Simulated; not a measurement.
# What PBE and PBE0 cost for Be4O4

Be4O4 has 8 atoms, and is taken here as neutral and with spin multiplicity 3, which need not be its ground state. A run at the PBE0-D4/def2-TZVP level (200 basis functions) took 16 s, on 4 threads of an Arm Neoverse V1. Every run below took under a minute.

Neighbour distances: Be–O 1.62 Å, Be–Be 2.08 Å. Single points, computed with an electronic-structure code. Settings: def2-TZVP (200 functions); unrestricted; no search from other starts. Hardware for each run: 4 threads of an Arm Neoverse V1.

| Method | Energy (hartree) | Wall time | Notes |
| --- | --- | --- | --- |
| PBE-D4 | −359.85141 | 4.6 s | started from an earlier run |
| r²SCAN-D4 | −360.09402 | 22 s | started from an earlier run |
| PBE0-D4 | −359.83209 | 16 s |  |

No ratio to PBE-D4 is drawn for r²SCAN-D4 or PBE0-D4, because of different settings or a start from an earlier run.

The PBE0-D4 run was launched with `dft run in.yaml --threads 4 --pin off --events-out ev --progress --plain --max-ram 3916MiB`.

Each time is the wall time of a single run on a host shared with other jobs, which makes it rough. The program was a development build of December 2026, and later builds may differ in speed. Results belong to these settings; their convergence is not shown here.
